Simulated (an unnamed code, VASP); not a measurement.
# LaZn3 at 2 levels of theory: results, times and hardware

The system is a crystal of composition LaZn3. A relaxation of cell and atoms at the r²SCAN level (4 atoms, 8×8×8 k mesh) needed 35 s in the unnamed code, on 2 threads of an Intel Xeon Platinum 8488C (Sapphire Rapids), building on an earlier run.

Starting cell: 4 atoms, space group Pm-3m, edges of 4.043 Å, angles of 90°, 16.52 Å³ per atom. Relaxation of cell and atoms, run with the unnamed code. Further output: DOS, Bader charges, populations and fields on a grid. Settings: plane waves to 500 eV with PAW; an 8×8×8 k mesh; no spin polarisation; started from an earlier run. r²SCAN took 35 s on 2 threads of an Intel Xeon Platinum 8488C (Sapphire Rapids). Result: relaxed volume 21.93 Å³/atom, no gap.

Another cell: 4 atoms, space group Pm-3m, edges of 4.381 Å, angles of 90°, 21.02 Å³ per atom. Single point, run with VASP 6.6.1. Settings: plane waves to 500 eV with PAW (La, Zn); an 8×8×8 k mesh; no spin polarisation; PBEsol with 1 MPI rank on an Intel Xeon. Result: no gap, pressure 0.1 GPa.

The r²SCAN run was launched with `dft run input.yaml --threads 2 --pin off --max-ram 2560MiB --backend cpu --events-out ev --progress --plain --runs-dir out`.

Each time is the wall time of a single run on a host shared with other jobs, which makes it rough. The times of the unnamed code are those of a development build of December 2026. Results belong to these settings; their convergence is not shown here.
